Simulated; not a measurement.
# What r²SCAN and CCSD(T) cost for C5H7BO

C5H7BO (SMILES COC1=CBC=C1) has 14 atoms, and is taken here as neutral and with spin multiplicity 1. A run at the CCSD(T)/def2-SVP level (133 basis functions) finished in 14 s, on 2 threads of an Intel Xeon 6975P-C (Granite Rapids).

Neighbour distances include: C–O 1.33 to 1.42 Å, C–C 1.34 to 1.51 Å, B–C 1.54 to 1.61 Å, C–H 1.09 to 1.10 Å. Single points, computed with an electronic-structure code. Hardware for each run: 2 threads of an Intel Xeon 6975P-C (Granite Rapids).
- MP2 (def2-TZVPP, 315 functions; 7 frozen orbitals): 12 s; energy −294.13820 hartree, correlation energy −1.12323 hartree
- CCSD(T) (def2-SVP, 133 functions; 7 frozen orbitals): 14 s; energy −293.69507 hartree, correlation energy −1.00953 hartree

No cost ratio is given, since the runs differ in settings.

Another geometry was used too. Neighbour distances include: C–O 1.34 to 1.41 Å, C–C 1.33 to 1.50 Å, B–C 1.53 to 1.60 Å, C–H 1.08 to 1.09 Å. Single point, run with an electronic-structure code. Settings: def2-SVP (133 functions); no search from other starts. r²SCAN-D4 took 1.7 s on 2 threads of an Intel Xeon 6975P-C (Granite Rapids). Result: energy −294.35087 hartree, HOMO–LUMO gap 1.79 eV.

The CCSD(T)/def2-SVP run was launched with `dft run input.yaml --threads 2 --pin off --max-ram 5220MiB --events-out events.jsonl --progress --plain --runs-dir runs`.

Each time is the wall time of a single run on a shared host, where other jobs can slow it. The program was a development build of December 2026, and later builds may differ in speed. Unless noted, its times include a search for a lower state from other starts. The results hold for the settings shown, and need not be converged.
